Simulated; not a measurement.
# How long does B2GP-PLYP take for C2H7ClSSi?

C2H7ClSSi (SMILES C[SiH](Cl)CS) has 12 atoms, and is taken here as neutral and with spin multiplicity 3, which need not be its ground state. A run at the B2GP-PLYP/def2-TZVP level (215 basis functions) finished in 17 s, on 4 threads of an Arm Neoverse V2.

Neighbour distances include: Si–Cl 2.07 Å, C–S 1.82 Å, Si–C 1.85 to 1.87 Å, S–H 1.34 Å. Single point, run with an electronic-structure code. Settings: def2-TZVP (215 functions); unrestricted. B2GP-PLYP (17 frozen orbitals) took 17 s on 4 threads of an Arm Neoverse V2. Result: energy −1227.64112 hartree.

Another geometry was used too. Neighbour distances include: Si–Cl 2.02 Å, C–S 1.83 Å, Si–C 1.90 to 1.91 Å, S–H 1.33 Å. Single point, run with an electronic-structure code. Settings: def2-SVP (117 functions); unrestricted; no search from other starts. r²SCAN-D4 took 6.0 s on 2 threads of an AMD EPYC 7R43 (Zen 3). Result: energy −1227.63121 hartree.

The B2GP-PLYP/def2-TZVP run was launched with `dft run in.yaml --threads 4 --pin off --events-out ev --progress --plain --max-ram 10444MiB`.

Each time is the wall time of a single run on a host shared with other jobs, which makes it rough. The times of the program are those of a development build of December 2026. Unless noted, its times include a search for a lower state from other starts. Results belong to these settings; their convergence is not shown here.
